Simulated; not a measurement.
# Timings for Sc2Te3: PBE and r²SCAN

The system is a crystal of composition Sc2Te3. A run at the r²SCAN level (10 atoms, 4×4×4 k mesh) took 2.8 min, on 2 threads of an Arm Neoverse N1. Every run below took under five minutes.

Cell: 10 atoms, space group C2/c, edges of 7.203, 7.203 and 7.151 Å, angles of 99.7°, 99.7° and 119.4°, 30.44 Å³ per atom. Single points with forces and stress, computed with an electronic-structure code. Settings: a 4×4×4 k mesh; no spin polarisation.

| Method | Basis | Gap (eV) | Pressure (GPa) | Largest force (eV/Å) | Wall time | Hardware | Notes |
| --- | --- | --- | --- | --- | --- | --- | --- |
| PBE | PAW, 420 eV | none | 0.0 | 0.059 | 4.1 s | 4 threads, AMD EPYC 9R45 (Zen 5) |  |
| r²SCAN | PAW, 500 eV | 0.29 | −0.2 | 0.023 | 2.8 min | 2 threads, Arm Neoverse N1 | also Bader charges and fields on a grid |

No cost ratio is given, since the runs differ in hardware and settings.

Starting cell: 10 atoms, space group C2/c, edges of 8.022, 8.022 and 7.457 Å, angles of 122.6°, 122.6° and 59.3°, 32.39 Å³ per atom. Relaxation of cell and atoms, computed with an electronic-structure code. Settings: plane waves to 500 eV with PAW; a 4×4×4 k mesh; no spin polarisation. r²SCAN+rVV10 took 4.1 min on 4 threads of an Arm Neoverse V2. Result: relaxed volume 33.71 Å³/atom, gap 0.50 eV.

The r²SCAN run was launched with `dft run input.yaml --threads 2 --pin off --max-ram 4096MiB --backend cpu --events-out ev --progress --plain --runs-dir out`.

Times are wall-clock times, each measured once on a shared host, where other jobs can slow it. The program was a development build of December 2026, and later builds may differ in speed. Gaps are read on the k mesh, which can miss the band edges. Results belong to these settings; their convergence is not shown here.
